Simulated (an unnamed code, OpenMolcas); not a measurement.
# The cost of calculations on CH4BNO

CH4BNO (SMILES N=CBO) has 8 atoms, and is taken here as neutral and with spin multiplicity 3, which need not be its ground state. A run at the CCSD/cc-pV(D+d)Z level (76 basis functions) took 36 s in OpenMolcas, on 1 thread of an Arm Neoverse V2.

Neighbour distances include: C–N 1.26 Å, B–O 1.32 Å, B–C 1.60 Å, O–H 0.96 Å. Single point, run with OpenMolcas 26.06. Settings: cc-pV(D+d)Z (76 functions); restricted open-shell. CCSD (4 frozen orbitals) took 36 s on 1 thread of an Arm Neoverse V2. Result: energy −194.68881 hartree.

Another geometry was used too. Neighbour distances include: C–N 1.27 Å, B–O 1.34 Å, B–C 1.59 Å, O–H 0.97 Å. Single point, run with the unnamed code. Settings: def2-TZVPP (180 functions); unrestricted; density fitting; ωB97X-V. Result: energy −195.24249 hartree.

The CCSD/cc-pV(D+d)Z run was launched with `pymolcas run.input > run.log`.

Each time is the wall time of a single run on a host shared with other jobs, which makes it rough. The results hold for the settings shown, and need not be converged.
